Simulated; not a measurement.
# Ge3Se3: results and run times by method

Ge3Se3 has 6 atoms, and is taken here with a charge of +1 and with spin multiplicity 2. A run at the PBE0-D4/def2-TZVP level (288 basis functions) needed 38 s, on 4 threads of an Arm Neoverse V2.

Neighbour distances: Ge–Se 2.41 to 2.66 Å, Ge–Ge 2.91 Å. Single points, computed with an electronic-structure code. Settings: def2-TZVP (288 functions); unrestricted; no search from other starts. Each one ran with 4 threads of an Arm Neoverse V2.

| Method | Energy (hartree) | Wall time | Notes |
| --- | --- | --- | --- |
| PBE-D4 | −13433.62365 | 13 s | started from an earlier run |
| r²SCAN-D4 | −13435.54290 | 34 s | started from an earlier run |
| PBE0-D4 | −13433.98367 | 38 s |  |

No ratio to PBE-D4 is drawn for r²SCAN-D4 or PBE0-D4, because of different settings or a start from an earlier run.

The PBE0-D4 run was launched with `dft run in.yaml --threads 4 --pin off --events-out ev --progress --plain --max-ram 8704MiB`.

Each time is the wall time of a single run on a host shared with other jobs, which makes it rough. The times of the program are those of a development build of December 2026. The results hold for the settings shown, and need not be converged.
